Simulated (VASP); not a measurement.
The cost of calculations on TmO

The system is a crystal of composition TmO. A run at the r²SCAN level (2 atoms, 12×12×12 k mesh) needed 11 min in VASP, with 1 MPI rank on an AMD EPYC (Zen 5).

Cell: 2 atoms, space group Pm-3m, edges of 2.964 Å, angles of 90°, 13.03 Å³ per atom. Single points with populations, run with VASP 6.6.1. Settings: spin-polarised.

Method  Basis                k mesh    Gap (eV)  Pressure (GPa)  Net moment (μB)  Wall time  Hardware
PBE     PAW (O, Tm), 600 eV  8×8×8     none      −0.8            1.10             81 s       1 MPI rank, AMD EPYC (Zen 4)
r²SCAN  PAW (O, Tm), 800 eV  12×12×12  none      −5.6            1.10             11 min     1 MPI rank, AMD EPYC (Zen 5)

No cost ratio is given, since the runs differ in hardware and settings. The time of r²SCAN includes a first step with PBE, which took 2.5 min.

Each step of the r²SCAN run was launched with:
    mpirun -np 1 vasp_std > vasp.out

Each time is the wall time of a single run on a host shared with other jobs, which makes it rough. Some runs may not have reached the lowest state. Results belong to these settings; their convergence is not shown here.
